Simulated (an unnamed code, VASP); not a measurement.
What r²SCAN cost for InI2Br

The system is a crystal of composition InI2Br. A relaxation of cell and atoms at the r²SCAN+rVV10 level (8 atoms, 4×4×6 k mesh) took 6.3 min in the unnamed code, on 4 threads of an Arm Neoverse V1.

Starting cell: 8 atoms, space group Cmcm, edges of 14.729, 14.729 and 4.361 Å, angles of 90°, 90° and 155.2°, 49.60 Å³ per atom. Relaxation of cell and atoms, run with the unnamed code. Settings: plane waves to 500 eV with PAW; a 4×4×6 k mesh; no spin polarisation. r²SCAN+rVV10 took 6.3 min on 4 threads of an Arm Neoverse V1. Result: relaxed volume 50.44 Å³/atom, gap 0.48 eV.

The cell is the same as at the start above. Single point with forces and stress, run with VASP 6.6.1. Settings: plane waves to 500 eV with PAW (Br, I, In_d); a 4×4×4 k mesh; no spin polarisation; PBEsol. Result: gap 0.28 eV, pressure 0.0 GPa.

The r²SCAN+rVV10 run was launched with:
    dft run input.yaml --threads 4 --pin off --max-ram 4608MiB --backend cpu --events-out ev --progress --plain --runs-dir out

Each time is the wall time of a single run on a host shared with other jobs, which makes it rough. The unnamed code was a development build of December 2026, and later builds may differ in speed. Gaps are read on the k mesh, which can miss the band edges. The results hold for the settings shown, and need not be converged.
